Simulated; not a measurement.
# MgGa32P32: results and run times by method

The system is a supercell of composition MgGa32P32. A run at the HSE06 level (65 atoms, 1×1×1 shifted k mesh) finished in 22 s, on one NVIDIA GB200 GPU and 8 threads of an Arm Neoverse V2. Every run below took under a minute.

Cell: 65 atoms, edges of 10.877 Å, angles of 90°, 19.80 Å³ per atom. Single point with forces, populations and analysis of states, computed with an electronic-structure code. Settings: plane waves to 420 eV with PAW; a 1×1×1 shifted k mesh; no spin polarisation; symmetry off. HSE06 took 22 s on one NVIDIA GB200 GPU and 8 threads of an Arm Neoverse V2. Result: largest force 0.077 eV/Å.

At one k point in this cell, the results of HSE06 may be off.

Starting cell: 65 atoms, edges of 10.877 Å, angles of 90°, 19.80 Å³ per atom. Its atoms' positions may differ from those above. Relaxation of the atoms, run with an electronic-structure code. Further output: populations. Settings: plane waves to 420 eV with PAW; a 1×1×1 shifted k mesh; no spin polarisation; symmetry off. PBEsol took 5.2 s on one NVIDIA GB200 GPU and 8 threads of an Arm Neoverse V2. Result: gap 0.23 eV.

The HSE06 run was launched with `dft run in.yaml --threads 8 --pin off --max-ram 118750MiB --runs-dir r --events-out ev --progress --plain --backend cuda --devices 0, --max-vram 170GiB`.

Each time is the wall time of a single run on a shared host, where other jobs can slow it. Other jobs may have used the GPU too. The times of the program are those of a development build of December 2026. Gaps lie between the cell's highest filled and lowest empty level on the k mesh. The results hold for the settings shown, and need not be converged.
